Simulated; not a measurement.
Timings for C2H10N4W: BLYP, CCSD(T) and more

C2H10N4W (SMILES C[N]=[W]([NH2])([NH2])=[N]C) has 17 atoms, and is taken here as neutral and with spin multiplicity 1. A run at the CCSD(T)/def2-TZVPP level (382 basis functions) needed 24 s, on one NVIDIA H100 GPU and 2 threads of an AMD EPYC 7R13 (Zen 3). Every run below took under a minute.

Neighbour distances: W–N 1.76 to 1.97 Å, C–N 1.42 Å, N–H 1.01 Å, C–H 1.10 Å. Single points, run with an electronic-structure code. Settings: core potential. Each one ran with one NVIDIA H100 GPU and 2 threads of an AMD EPYC 7R13 (Zen 3).

Method     Basis                       Energy (hartree)  Correlation energy (hartree)  HOMO–LUMO gap (eV)  Dipole (D)  Wall time  Notes
BLYP-D4    def2-TZVPP (382 functions)  −368.50352        –                             4.28                –           4.8 s
revPBE-D4  def2-TZVPP (382 functions)  −368.61796        –                             4.29                –           4.2 s
B97M-V     def2-TZVPP (382 functions)  −368.54691        –                             4.80                –           11 s
r²SCAN-D4  def2-TZVPP (382 functions)  −368.46035        –                             4.68                0.02        6.5 s      also forces
HSE06-D4   def2-TZVPP (382 functions)  −368.21153        –                             5.58                –           6.0 s
PBE0-D4    def2-TZVPP (382 functions)  −368.22867        –                             6.35                –           6.0 s
ωB97X-V    def2-TZVPP (382 functions)  −368.44247        –                             10.44               –           8.5 s
PBE-QIDH   def2-TZVPP (382 functions)  −368.08001        –                             –                   –           8.0 s      6 frozen orbitals
MP2        def2-QZVPP (723 functions)  −367.82300        −1.86672                      –                   –           8.0 s      6 frozen orbitals
RPA@PBE    def2-TZVPP (382 functions)  −368.44041        −2.59508                      –                   –           8.0 s      6 frozen orbitals
CCSD(T)    def2-TZVPP (382 functions)  −367.73430        −1.79352                      –                   –           24 s       6 frozen orbitals

No ratio to BLYP-D4/def2-TZVPP is drawn for the higher levels, because of different settings or a GPU on a shared host.

The CCSD(T)/def2-TZVPP run was launched with:
    dft run in.yaml --threads 2 --pin off --events-out ev --progress --plain --max-ram 32768MiB --backend cuda --devices 0, --max-vram 18GiB

Times are wall-clock times, each measured once on a shared host, where other jobs can slow it. Other jobs may have used the GPU too. The times of the program are those of a development build of December 2026. Unless noted, its times include a search for a lower state from other starts. The results hold for the settings shown, and need not be converged.
